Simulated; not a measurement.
C4H7K: results and run times by method

C4H7K has 12 atoms, and is taken here as neutral and with spin multiplicity 1. A run at the r²SCAN-D4/def2-SVP level (115 basis functions) took 2.9 s, on 2 threads of an Arm Neoverse V2. Every run below took under ten seconds.

Neighbour distances: K–C 2.92 to 3.34 Å, C–C 1.33 to 1.44 Å, K–H 1.81 Å, C–H 1.08 Å. Single points, run with an electronic-structure code. Each run used 2 threads of an Arm Neoverse V2.

Method     Basis                     Energy (hartree)  Wall time  Notes
r²SCAN-D4  def2-SVP (115 functions)  −756.10881        2.9 s      no search from other starts
HF         STO-3G (40 functions)     −746.58719        0.16 s

No cost ratio is given, since the runs differ in settings.

The r²SCAN-D4/def2-SVP run was launched with:
    dft run input.yaml --threads 2 --pin off --max-ram 4350MiB --events-out events.jsonl --progress --plain --runs-dir runs

Times are wall-clock times, each measured once on a shared host, where other jobs can slow it. The times of the program are those of a development build of December 2026. Unless noted, its times include a search for a lower state from other starts. Results belong to these settings; their convergence is not shown here.
